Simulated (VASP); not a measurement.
# What PBEsol and HSE06 cost for Zn16Ge9Si7P32

The system is a periodic cell of composition Zn16Ge9Si7P32. A run at the HSE06 level (64 atoms, 1×1×1 k mesh) needed 10 min in VASP, on one NVIDIA H100 GPU and 1 MPI rank on an AMD EPYC 7R13 (Zen 3).

Cell: 64 atoms, space group P1, edges of 10.787, 10.787 and 10.590 Å, angles of 90°, 19.25 Å³ per atom. Single points with forces and stress, run with VASP 6.6.1. Settings: no spin polarisation.
- PBEsol (plane waves to 550 eV with PAW (Ge_d, P, Si, Zn); 1×1×1 shifted mesh; symmetry off): 17 min with 1 MPI rank on an Intel Xeon Platinum 8488C (Sapphire Rapids); gap 1.66 eV, pressure 0.1 GPa, largest force 0.034 eV/Å
- HSE06 (plane waves to 520 eV with PAW (Ge_d, P, Si, Zn); 1×1×1 mesh; PRECFOCK = Fast): 10 min on one NVIDIA H100 GPU and 1 MPI rank on an AMD EPYC 7R13 (Zen 3); gap 1.99 eV, pressure 2.0 GPa, largest force 0.576 eV/Å

No ratio is drawn from the two times, since the runs differ in hardware and settings. The time of HSE06 includes a first step with PBE, which took 86 s.

Each step of the HSE06 run was launched with `mpirun -np 1 vasp_gam > vasp.out`.

Each time is the wall time of a single run on a shared host, where other jobs can slow it. Other jobs may have used the GPU too. Gaps are read on the k mesh, which can miss the band edges. The results hold for the settings shown, and need not be converged.
